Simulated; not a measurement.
# How long does PBE0 take for WHO2Cl3?

WHO2Cl3 (SMILES [O]=[W]([OH])([Cl])([Cl])[Cl]) has 7 atoms, and is taken here as neutral and with spin multiplicity 3, which need not be its ground state. A run at the PBE0/def2-SVPD level (170 basis functions) took 19 s, on 2 threads of an Arm Neoverse V1.

Neighbour distances: W–Cl 2.30 to 2.32 Å, W–O 1.67 to 1.86 Å, O–H 0.96 Å. Single point, run with an electronic-structure code. Settings: def2-SVPD (170 functions); unrestricted; core potential. PBE0 took 19 s on 2 threads of an Arm Neoverse V1. Result: energy −1597.72741 hartree.

Another geometry was used too. Neighbour distances: W–Cl 2.27 to 2.40 Å, W–O 1.68 to 1.80 Å, O–H 0.96 Å. Single point, run with an electronic-structure code. Settings: def2-SVP (119 functions); unrestricted; no search from other starts; core potential. r²SCAN-D4 took 9.0 s on 2 threads of an Arm Neoverse V1. Result: energy −1598.20166 hartree.

The PBE0/def2-SVPD run was launched with `dft run input.yaml --threads 2 --pin off --max-ram 5220MiB --events-out events.jsonl --progress --plain --runs-dir runs`.

Each time is the wall time of a single run on a shared host, where other jobs can slow it. The program was a development build of December 2026, and later builds may differ in speed. Unless noted, its times include a search for a lower state from other starts. The results hold for the settings shown, and need not be converged.
